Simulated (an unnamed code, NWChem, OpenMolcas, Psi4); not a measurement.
# What PBE and CCSD(T) cost for B2H4F2

B2H4F2 has 8 atoms, and is taken here with a charge of +1 and with spin multiplicity 2. A run at the CCSD(T)/cc-pVDZ level (76 basis functions) needed 25 s in the unnamed code, on 1 thread of an AMD EPYC 9R45 (Zen 5).

Neighbour distances: B–F 1.54 Å, B–H 1.19 Å. Single points, run with the unnamed code. Settings: cc-pVDZ (76 functions); unrestricted. Each run used 1 thread of an AMD EPYC 9R45 (Zen 5).

| Method | Energy (hartree) | Correlation energy (hartree) | Wall time | Notes |
| --- | --- | --- | --- | --- |
| BLYP | −251.38888 | – | 6.0 s |  |
| PBE | −251.15812 | – | 5.1 s |  |
| r²SCAN | −251.31569 | – | 9.3 s |  |
| HF | −250.18220 | – | 2.7 s |  |
| B3LYP | −251.43618 | – | 4.2 s |  |
| HSE06 | −251.14621 | – | 4.5 s |  |
| PBE0 | −251.15752 | – | 4.5 s |  |
| B2PLYP | −251.20542 | – | 5.4 s | 4 frozen orbitals |
| MP2 | −250.74199 | −0.55979 | 2.0 s | 4 frozen orbitals |
| RPA@PBE | −251.07220 | −0.93478 | 6.6 s | 4 frozen orbitals |
| CCSD(T) | −250.79953 | −0.61733 | 25 s | 4 frozen orbitals |

No ratio to PBE is drawn for the higher levels, because of different settings or searches for a lower state. MP2 gives 91 % of the correlation energy of CCSD(T). The T1 diagnostic reaches 0.082, so coupled cluster is less dependable here than usual.

The geometry is the same as above. Single points, computed with Psi4 1.11. Settings: cc-pVDZ (76 functions); unrestricted.

| Method | Energy (hartree) | Correlation energy (hartree) | Notes |
| --- | --- | --- | --- |
| PBE | −251.15812 | – |  |
| r²SCAN | −251.31570 | – | also forces |
| HF | −250.17471 | – | also forces |
| ωB97M-V | −251.32844 | – |  |
| B2PLYP | −251.20544 | – | 4 frozen orbitals; density fitting for correlation |
| MP2 | −250.75630 | −0.58159 | 4 frozen orbitals |
| MP3 | −250.76930 | −0.59459 | 4 frozen orbitals |
| CCSD | −250.78256 | −0.60784 | 4 frozen orbitals |

MP2 gives 96 % of the correlation energy of CCSD.

The geometry is the same as above. Single points, run with OpenMolcas 26.06. Settings: cc-pVDZ (76 functions). Each one ran with 1 thread of an Intel Xeon 6975P-C (Granite Rapids).

| Method | Energy (hartree) | Notes |
| --- | --- | --- |
| PBE | −251.15812 | unrestricted |
| r²SCAN | −251.31570 | unrestricted |
| HF | −250.17471 | unrestricted |
| PBE0 | −251.15752 | unrestricted |
| CCSD(T) | −250.80003 | 4 frozen orbitals; restricted open-shell |

The geometry is the same as above. Single points, computed with NWChem 7.3.0. Settings: cc-pVDZ (76 functions); unrestricted.

| Method | Energy (hartree) | Correlation energy (hartree) | Notes |
| --- | --- | --- | --- |
| SVWN5 | −249.57283 | – |  |
| HF | −250.18220 | – |  |
| B3LYP | −251.43618 | – |  |
| MP2 | −250.74199 | −0.55979 | 4 frozen orbitals |

No ratio to SVWN5 is drawn for B3LYP or MP2, because of different settings or possibly different loads on the hosts.

The CCSD(T) (unnamed code) run was launched with `dft run job.yaml --threads 1 --pin off --max-ram 3480MiB --events-out events.jsonl --progress --plain --runs-dir runs`.

Times are wall-clock times, each measured once on a shared host, where other jobs can slow it. The unnamed code was a development build of December 2026, and later builds may differ in speed. Unless noted, its times include a search for a lower state from other starts. Results belong to these settings; their convergence is not shown here.
